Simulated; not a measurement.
# What MP2 and CCSD(T) cost for C3H9BOS

C3H9BOS (SMILES CCOBSC) has 15 atoms, and is taken here as neutral and with spin multiplicity 3, which need not be its ground state. A run at the CCSD(T)/def2-SVP level (133 basis functions) finished in 91 s, on 4 threads of an Arm Neoverse V1.

Neighbour distances include: C–S 1.82 Å, B–S 1.94 Å, C–O 1.42 Å, B–O 1.43 Å. Single points, computed with an electronic-structure code. Settings: unrestricted. Each one ran with 4 threads of an Arm Neoverse V1.
- MP2 (def2-TZVPP, 323 functions; 10 frozen orbitals): 16 s; energy −616.96030 hartree, correlation energy −1.01661 hartree
- CCSD(T) (def2-SVP, 133 functions; 10 frozen orbitals): 91 s; energy −616.47011 hartree, correlation energy −0.91481 hartree

No cost ratio is given, since the runs differ in settings.

The CCSD(T)/def2-SVP run was launched with `dft run input.yaml --threads 4 --pin off --max-ram 7830MiB --events-out events.jsonl --progress --plain --runs-dir runs`.

Times are wall-clock times, each measured once on a shared host, where other jobs can slow it. The program was a development build of December 2026, and later builds may differ in speed. Unless noted, its times include a search for a lower state from other starts. The results hold for the settings shown, and need not be converged.
